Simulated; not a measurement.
# Li20 at 9 levels of theory: results, times and hardware

Li20 has 20 atoms, and is taken here as neutral and with spin multiplicity 1. A run at the CCSD(T)/def2-SVP level (180 basis functions) took 8.2 min, on 4 threads of an Arm Neoverse N1, building on an earlier run. Every run below took under ten minutes.

Neighbour distances: Li–Li 2.64 to 3.18 Å. Single points, run with an electronic-structure code. Settings: no search from other starts. Each run used 4 threads of an Arm Neoverse N1.

| Method | Basis | Energy (hartree) | Correlation energy (hartree) | HOMO–LUMO gap (eV) | Wall time | Notes |
| --- | --- | --- | --- | --- | --- | --- |
| PBE | def2-TZVP (280 functions) | −150.04141 | – | 0.35 | 12 s | started from an earlier run |
| B97M-V | def2-TZVP (280 functions) | −150.98350 | – | 0.36 | 68 s | started from an earlier run |
| r²SCAN | def2-TZVP (280 functions) | −150.36395 | – | 0.40 | 27 s | started from an earlier run |
| HF | 6-31G (180 functions) | −148.90653 | – | 3.56 | 6.0 s |  |
| B3LYP | 6-31G (180 functions) | −150.51278 | – | 1.01 | 19 s |  |
| PBE0 | def2-TZVP (280 functions) | −150.11059 | – | 1.14 | 17 s | started from an earlier run |
| MP2 | def2-TZVP (280 functions) | −149.90330 | −0.96592 | – | 22 s | no frozen orbitals; started from an earlier run |
| RPA@PBE | def2-TZVP (280 functions) | −150.84844 | −1.97425 | – | 43 s | no frozen orbitals; started from an earlier run |
| CCSD(T) | def2-SVP (180 functions) | −149.29700 | −0.50426 | – | 8.2 min | no frozen orbitals; started from an earlier run |

On like hardware and at like settings, B3LYP/6-31G took about 3.2 times as long as HF/6-31G. No ratio to HF/6-31G is drawn for the other higher levels, since the runs differ in settings.

The CCSD(T)/def2-SVP run was launched with `dft run in.yaml --threads 4 --pin off --events-out ev --progress --plain --max-ram 8704MiB`.

Times are wall-clock times, each measured once on a host shared with other jobs, which makes it rough. The program was a development build of December 2026, and later builds may differ in speed. Results belong to these settings; their convergence is not shown here.
